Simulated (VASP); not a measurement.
# What PBE and HSE06 cost for Cd3ZnSe3S

The system is a crystal of composition Cd3ZnSe3S. A run at the HSE06 level (8 atoms, 4×4×4 k mesh) needed 27 min in VASP, with 8 MPI ranks on an Intel Xeon Platinum 8488C (Sapphire Rapids).

Cell: 8 atoms, space group R3m, edges of 6.018 Å, angles of 90.2°, 27.25 Å³ per atom. Single points with forces and stress, computed with VASP 6.6.1. Settings: plane waves to 520 eV with PAW (Cd, S, Se, Zn); a 4×4×4 k mesh; no spin polarisation.
- PBE: 39 s with 8 MPI ranks on an Intel Xeon Platinum 8488C (Sapphire Rapids); gap 0.69 eV, pressure 0.0 GPa, largest force 0.004 eV/Å
- r²SCAN: 1.7 min with 4 MPI ranks on an Intel Xeon 6975P-C (Granite Rapids); gap 1.16 eV, pressure −1.6 GPa, largest force 0.042 eV/Å
- HSE06 (PRECFOCK = Fast): 27 min with 8 MPI ranks on an Intel Xeon Platinum 8488C (Sapphire Rapids); gap 1.67 eV, pressure −1.3 GPa, largest force 0.063 eV/Å

No ratio to PBE is drawn for r²SCAN or HSE06, since the runs differ in hardware or settings. The gap is 0.98 eV wider with HSE06 than with PBE. The time of HSE06 includes a first step with PBE, which took 42 s.

Each step of the HSE06 run was launched with `mpirun -np 8 vasp_std > vasp.out`.

Times are wall-clock times, each measured once on a shared host, where other jobs can slow it. Gaps are read on the k mesh, which can miss the band edges. Results belong to these settings; their convergence is not shown here.
